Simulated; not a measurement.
# How long does CCSD(T) take for AlAsH6O3?

AlAsH6O3 (SMILES [OH][Al-]([OH])([OH])[AsH3+]) has 11 atoms, and is taken here as neutral and with spin multiplicity 3, which need not be its ground state. A run at the CCSD(T)/def2-SVP level (122 basis functions) finished in 1.7 min, on 2 threads of an Arm Neoverse V1.

Neighbour distances: Al–As 2.83 Å, Al–O 1.70 to 1.73 Å, As–H 1.51 to 1.67 Å, O–H 0.96 Å. Single points, run with an electronic-structure code. Settings: unrestricted. Each one ran with 2 threads of an Arm Neoverse V1.
- MP2 (def2-TZVPP, 267 functions; 17 frozen orbitals): 16 s; energy −2705.45382 hartree, correlation energy −1.07901 hartree
- CCSD(T) (def2-SVP, 122 functions; 17 frozen orbitals): 1.7 min; energy −2704.62789 hartree, correlation energy −0.91719 hartree

No ratio is drawn from the two times, since the runs differ in settings.

Another geometry was used too. Neighbour distances: Al–As 2.66 Å, Al–O 1.71 Å, As–H 1.51 Å, O–H 0.96 Å. Single point, computed with an electronic-structure code. Settings: x2c-TZVPPall (267 functions); unrestricted; density fitting. ωB97X took 4.1 min on 8 threads of an AMD EPYC. Result: energy −2733.13460 hartree.

The CCSD(T)/def2-SVP run was launched with `dft run input.yaml --threads 2 --pin off --max-ram 5220MiB --events-out events.jsonl --progress --plain --runs-dir runs`.

Times are wall-clock times, each measured once on a host shared with other jobs, which makes it rough. The program was a development build of December 2026, and later builds may differ in speed. Unless noted, its times include a search for a lower state from other starts. Results belong to these settings; their convergence is not shown here.
